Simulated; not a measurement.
# How long does RPA@PBE take for Ge2S4?

Ge2S4 has 6 atoms, and is taken here with a charge of −1 and with spin multiplicity 2. A run at the RPA@PBE/def2-TZVPD level (292 basis functions) needed 18 s, on 4 threads of an Arm Neoverse V2, building on an earlier run. Every run below took under a minute.

Neighbour distances: Ge–S 2.14 to 2.43 Å, S–S 2.11 Å. Single points, computed with an electronic-structure code. Settings: unrestricted; no search from other starts. Each one ran with 4 threads of an Arm Neoverse V2.

| Method | Basis | Energy (hartree) | Correlation energy (hartree) | Wall time | Notes |
| --- | --- | --- | --- | --- | --- |
| BLYP-D4 | def2-TZVPD (292 functions) | −5747.21521 | – | 12 s | started from an earlier run |
| PBE-D4 | def2-TZVPD (292 functions) | −5745.78272 | – | 9.5 s | started from an earlier run; also forces |
| r²SCAN-D4 | def2-TZVPD (292 functions) | −5746.93868 | – | 23 s | started from an earlier run |
| HF | STO-3G (72 functions) | −5676.18296 | – | 1.4 s |  |
| PBE0-D4 | def2-TZVPD (292 functions) | −5745.99154 | – | 22 s | started from an earlier run |
| r²SCAN0-D4 | def2-TZVPD (292 functions) | −5746.87150 | – | 33 s | started from an earlier run |
| r²SCANh-D4 | def2-TZVPD (292 functions) | −5746.91072 | – | 33 s | started from an earlier run |
| MP2 | def2-TZVPD (292 functions) | −5742.24457 | −1.15032 | 23 s | 38 frozen orbitals; started from an earlier run |
| RPA@PBE | def2-TZVPD (292 functions) | −5742.80797 | −1.83867 | 18 s | 38 frozen orbitals; started from an earlier run |

No ratio to PBE-D4/def2-TZVPD is drawn for the higher levels, since the runs differ in settings. The highest filled level lies above zero in at least one run, where the extra charge is then held only by the finite basis.

The RPA@PBE/def2-TZVPD run was launched with `dft run in.yaml --threads 4 --pin off --events-out ev --progress --plain --max-ram 4787MiB`.

Times are wall-clock times, each measured once on a host shared with other jobs, which makes it rough. The program was a development build of December 2026, and later builds may differ in speed. The results hold for the settings shown, and need not be converged.
